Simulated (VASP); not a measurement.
Timings for PtSe4: PBEsol and r²SCAN

The system is a slab of composition PtSe4. A run at the r²SCAN level (5 atoms, 9×9×1 k mesh) took 6.2 min in VASP, with 1 MPI rank on an Intel Xeon Platinum 8375C (Ice Lake). Every run below took under ten minutes.

Cell: 5 atoms, edges of 3.760, 3.760 and 22.190 Å, angles of 90°, 90° and 120°. Single points with forces and stress, computed with VASP 6.6.1. Settings: plane waves to 520 eV with PAW (Pt, Se); no spin polarisation. Hardware for each run: 1 MPI rank on an Intel Xeon Platinum 8375C (Ice Lake).

Method  k mesh   Gap (eV)  Largest force (eV/Å)  Wall time  Notes
PBEsol  13×13×1  none      0.962                 3.3 min
r²SCAN  9×9×1    none      0.971                 6.2 min    also fields on a grid

No cost ratio is given, since the runs differ in settings. The forces show that the atoms are well away from equilibrium. The time of r²SCAN includes a first step with PBE, which took 90 s.

Each step of the r²SCAN run was launched with:
    mpirun -np 1 vasp_std > vasp.out

Times are wall-clock times, each measured once on a shared host, where other jobs can slow it. The results hold for the settings shown, and need not be converged.
